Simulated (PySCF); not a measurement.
# C7H16NO: results and run times by method

C7H16NO (SMILES CN(C)C([O-])C(C)(C)C) has 25 atoms, and is taken here with a charge of −1 and with spin multiplicity 1. A run at the ωB97X-D3(BJ)/ma-def2-SVP level (242 basis functions) finished in 40 s in PySCF, on 1 thread of an Intel Xeon Platinum 8488C (Sapphire Rapids). Every run below took under five minutes.

Neighbour distances: C–O 1.30 Å, C–N 1.43 to 1.54 Å, C–C 1.52 to 1.59 Å, C–H 1.10 to 1.15 Å. Single points, computed with PySCF 2.14.0 (with in-house routines). Settings: density fitting. Hardware for each run: 1 thread of an Intel Xeon Platinum 8488C (Sapphire Rapids).

| Method | Basis | Energy (hartree) | HOMO–LUMO gap (eV) | Wall time |
| --- | --- | --- | --- | --- |
| M06 | cc-pVDZ (206 functions) | −406.05244 | 5.52 | 61 s |
| M06-2X | cc-pVDZ (206 functions) | −406.16670 | 7.56 | 56 s |
| ωB97X-D3(BJ) | ma-def2-SVP (242 functions) | −406.27278 | 7.18 | 40 s |

No ratio to M06/cc-pVDZ is drawn for ωB97X-D3(BJ)/ma-def2-SVP, since the runs differ in settings. The highest filled level lies above zero in at least one run, where the extra charge is then held only by the finite basis.

Times are wall-clock times, each measured once on a host shared with other jobs, which makes it rough. Results belong to these settings; their convergence is not shown here.
